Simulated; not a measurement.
# WN2 at 10 levels of theory: results, times and hardware

WN2 has 3 atoms, and is taken here as neutral and with spin multiplicity 5, which need not be its ground state. A run at the CCSDT(Q)/def2-SVP level (60 basis functions) needed 35 s, on one NVIDIA H100 GPU and 2 threads of an AMD EPYC 7R13 (Zen 3). Every run below took under a minute.

Neighbour distances: W–N 1.89 Å, N–N 1.13 Å. Single points, run with an electronic-structure code. Settings: def2-SVP (60 functions); unrestricted; core potential.

| Method | Energy (hartree) | Correlation energy (hartree) | Wall time | Hardware | Notes |
| --- | --- | --- | --- | --- | --- |
| PBE | −176.30092 | – | 12 s | 1 thread, AMD EPYC 7R13 (Zen 3) |  |
| r²SCAN | −176.35523 | – | 22 s | 1 thread, AMD EPYC 7R13 (Zen 3) |  |
| HF | −175.14098 | – | 4.1 s | 1 thread, AMD EPYC 7R13 (Zen 3) |  |
| B3LYP | −176.39689 | – | 12 s | 1 thread, AMD EPYC 7R13 (Zen 3) |  |
| PBE0 | −176.23872 | – | 12 s | 1 thread, AMD EPYC 7R13 (Zen 3) |  |
| ωB97M-V | −176.25231 | – | 10 s | 1 thread, AMD EPYC 7R13 (Zen 3) |  |
| B2PLYP | −176.06653 | – | 5.5 s | 1 thread, AMD EPYC 7R13 (Zen 3) | 6 frozen orbitals |
| RPA@PBE | −175.73177 | −0.66376 | 14 s | 1 thread, AMD EPYC 7R13 (Zen 3) | 6 frozen orbitals |
| CCSD(T) | −175.56549 | −0.42451 | 30 s | 1 thread, AMD EPYC 7R13 (Zen 3) | 6 frozen orbitals |
| CCSDT(Q) | −175.56972 | −0.42873 | 35 s | 1 × NVIDIA H100 + 2 threads, AMD EPYC 7R13 (Zen 3) | 6 frozen orbitals |

No ratio to PBE is drawn for the higher levels, because of different hardware or searches for a lower state. ⟨S²⟩ of the unrestricted determinant reaches 6.82, against 6.00 for a pure spin state. CCSDT(Q) lies 4.23 millihartree below CCSD(T). The T1 diagnostic reaches 0.080, so coupled cluster is less dependable here than usual.

The CCSDT(Q) run was launched with `dft run in.yaml --threads 2 --pin off --events-out ev --progress --plain --max-ram 16896MiB --backend cuda --devices 0, --max-vram 18GiB`.

Each time is the wall time of a single run on a shared host, where other jobs can slow it. Other jobs may have used the GPU too. The times of the program are those of a development build of December 2026. Unless noted, its times include a search for a lower state from other starts. The results hold for the settings shown, and need not be converged.
